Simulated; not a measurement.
# The cost of calculations on MoHCl2

The system is a crystal of composition MoHCl2. A run at the r²SCAN level (4 atoms, 12×10×6 k mesh) needed 1.9 min, on 1 thread of an Intel Xeon 6975P-C (Granite Rapids).

Starting cell: 4 atoms, space group Pmm2, edges of 3.375, 4.993 and 5.312 Å, angles of 90°, 22.38 Å³ per atom. Relaxation of cell and atoms, run with an electronic-structure code. Further output: populations. Settings: plane waves to 420 eV with PAW; a 4×3×3 k mesh; spin-polarised. PBE took 42 s on 1 thread of an Intel Xeon 6975P-C (Granite Rapids). Result: relaxed volume 18.68 Å³/atom, no gap, net moment 1.70 μB.

Another cell: 4 atoms, space group Pmm2, edges of 3.236, 3.321 and 7.330 Å, angles of 90°, 19.70 Å³ per atom. Single point with forces, stress and populations, computed with an electronic-structure code. Settings: plane waves to 500 eV with PAW; a 12×10×6 k mesh; spin-polarised. r²SCAN took 1.9 min on 1 thread of an Intel Xeon 6975P-C (Granite Rapids). Result: no gap, pressure 0.9 GPa, largest force 0.202 eV/Å, net moment 2.25 μB.

The r²SCAN run was launched with `dft run input.yaml --threads 1 --pin off --max-ram 2560MiB --backend cpu --events-out ev --progress --plain --runs-dir out`.

Times are wall-clock times, each measured once on a host shared with other jobs, which makes it rough. The program was a development build of December 2026, and later builds may differ in speed. With spin, its times can include a search for a lower state. The 4×3×3 mesh is coarse, and a denser one would cost more. Some runs may not have reached the lowest state. Results belong to these settings; their convergence is not shown here.
